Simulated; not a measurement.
# CH5BOSi at 6 levels of theory: results, times and hardware

CH5BOSi (SMILES CB=[SiH]O) has 9 atoms, and is taken here as neutral and with spin multiplicity 1. A run at the CCSD(T)/def2-TZVPP level (205 basis functions) took 44 s, on 2 threads of an Intel Xeon Platinum 8488C (Sapphire Rapids). Every run below took under a minute.

Neighbour distances include: Si–O 1.66 Å, B–Si 1.87 Å, B–C 1.52 Å, Si–H 1.48 Å. Single points, run with an electronic-structure code. Settings: def2-TZVPP (205 functions). Each run used 2 threads of an Intel Xeon Platinum 8488C (Sapphire Rapids).

| Method | Energy (hartree) | Correlation energy (hartree) | HOMO–LUMO gap (eV) | Wall time | Notes |
| --- | --- | --- | --- | --- | --- |
| PBE-D4 | −430.36627 | – | – | 1.7 s |  |
| r²SCAN-D4 | −430.58337 | – | – | 2.7 s |  |
| B3LYP-D4 | −430.72978 | – | – | 2.0 s |  |
| PBE0-D4 | −430.40262 | – | 2.89 | 2.1 s |  |
| ωB97M-V | −430.60367 | – | – | 6.5 s |  |
| CCSD(T) | −429.95469 | −0.69023 | – | 44 s | 8 frozen orbitals |

On like hardware and at like settings, r²SCAN-D4 took about 1.6 times as long as PBE-D4, ωB97M-V about 3.8 times and CCSD(T) about 26 times.

The CCSD(T) run was launched with `dft run in.yaml --threads 2 --pin off --events-out ev --progress --plain --max-ram 4352MiB`.

Each time is the wall time of a single run on a shared host, where other jobs can slow it. The program was a development build of December 2026, and later builds may differ in speed. Unless noted, its times include a search for a lower state from other starts. Results belong to these settings; their convergence is not shown here.
